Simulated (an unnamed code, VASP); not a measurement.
# Timings for Mg32S31: PBEsol and HSE06

The system is a supercell of composition Mg32S31 with a charge of +1 per cell. A run at the HSE06 level (63 atoms, 1×1×1 shifted k mesh) took 23 s in the unnamed code, on one NVIDIA GB200 GPU and 8 threads of an Arm Neoverse V2.

Cell: 63 atoms, edges of 10.364 Å, angles of 90°, 17.67 Å³ per atom. Single point with forces, populations and analysis of states, computed with the unnamed code. Settings: plane waves to 420 eV with PAW; a 1×1×1 shifted k mesh; spin-polarised; symmetry off. HSE06 took 23 s on one NVIDIA GB200 GPU and 8 threads of an Arm Neoverse V2. Result: largest force 0.033 eV/Å.

At one k point in this cell, the results of HSE06 may be off.

The cell is the same as above. Single point with forces, stress and populations, computed with VASP 6.6.1. Settings: plane waves to 520 eV with PAW (Mg, S); a 1×1×1 shifted k mesh; spin-polarised; symmetry off. Result: largest force 0.014 eV/Å, net moment 1.00 μB.

The HSE06 run was launched with `dft run in.yaml --threads 8 --pin off --max-ram 118750MiB --runs-dir r --events-out ev --progress --plain --backend cuda --devices 0, --max-vram 170GiB`.

Each time is the wall time of a single run on a host shared with other jobs, which makes it rough. Other jobs may have used the GPU too. The times of the unnamed code are those of a development build of December 2026. With spin, its times can include a search for a lower state. The results hold for the settings shown, and need not be converged.
